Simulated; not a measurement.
# How long does MP2 take for BSiH4SOCl?

BSiH4SOCl has 9 atoms, and is taken here with a charge of −1 and with spin multiplicity 2. A run at the MP2/ANO-RCC-VTZP level (218 basis functions) needed 52 s, on 4 threads of an Arm Neoverse V2. Every run below took under a minute.

Neighbour distances include: Si–S 2.17 Å, Si–O 1.63 Å, B–Cl 1.76 Å, B–S 1.78 Å. Single point, run with an electronic-structure code. Settings: aug-pcseg-2 (334 functions); unrestricted. CAM-B3LYP-D4 took 57 s on 4 threads of an Arm Neoverse V2. Result: energy −1250.60614 hartree.

Another geometry was used too. Neighbour distances include: Si–S 2.11 Å, Si–O 1.68 Å, B–Cl 1.81 Å, B–S 1.77 Å. The geometry need not be a minimum. Single point with forces, computed with an electronic-structure code. Settings: ANO-RCC-VTZP (218 functions); restricted open-shell. MP2 (17 frozen orbitals) took 52 s on 4 threads of an Arm Neoverse V2. Result: energy −1252.05435 hartree, correlation energy −0.85415 hartree.

The MP2/ANO-RCC-VTZP run was launched with `dft run in.yaml --threads 4 --pin off --events-out ev --progress --plain --max-ram 10444MiB`.

Times are wall-clock times, each measured once on a shared host, where other jobs can slow it. The times of the program are those of a development build of December 2026. Unless noted, its times include a search for a lower state from other starts. The results hold for the settings shown, and need not be converged.
